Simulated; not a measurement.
AlSiNH3OCl at 4 levels of theory: results, times and hardware

AlSiNH3OCl has 8 atoms, and is taken here as neutral and with spin multiplicity 1. A run at the CCSD(T)/def2-SVP level (97 basis functions) needed 5.1 s, on 2 threads of an Arm Neoverse V2. Every run below took under a minute.

Neighbour distances include: Al–Cl 2.07 Å, Al–Si 2.46 Å, Si–O 1.69 Å, Al–O 1.74 Å. Single points, run with an electronic-structure code. Each run used 2 threads of an Arm Neoverse V2.

Method   Basis                       Energy (hartree)  Correlation energy (hartree)  HOMO–LUMO gap (eV)  Dipole (D)  Wall time  Notes
PBE0     def2-TZVPD (236 functions)  −1123.67217       –                             6.67                1.98        11 s       also forces
MP2      def2-TZVPP (230 functions)  −1122.53848       −0.81632                      –                   –           5.7 s      17 frozen orbitals
CCSD(T)  def2-SVP (97 functions)     −1121.88370       −0.68225                      –                   –           5.1 s      17 frozen orbitals

No ratio to PBE0/def2-TZVPD is drawn for MP2/def2-TZVPP or CCSD(T)/def2-SVP, since the runs differ in settings.

Another geometry was used too. Neighbour distances include: Al–Cl 2.00 Å, Al–Si 2.49 Å, Si–O 1.67 Å, Al–O 1.72 Å. Single point, computed with an electronic-structure code. Settings: def2-SVP (97 functions); no search from other starts. r²SCAN-D4 took 2.3 s on 2 threads of an Arm Neoverse V2. Result: energy −1123.53898 hartree, HOMO–LUMO gap 5.29 eV.

The CCSD(T)/def2-SVP run was launched with:
    dft run input.yaml --threads 2 --pin off --max-ram 4350MiB --events-out events.jsonl --progress --plain --runs-dir runs

Each time is the wall time of a single run on a host shared with other jobs, which makes it rough. The times of the program are those of a development build of December 2026. Unless noted, its times include a search for a lower state from other starts. Results belong to these settings; their convergence is not shown here.
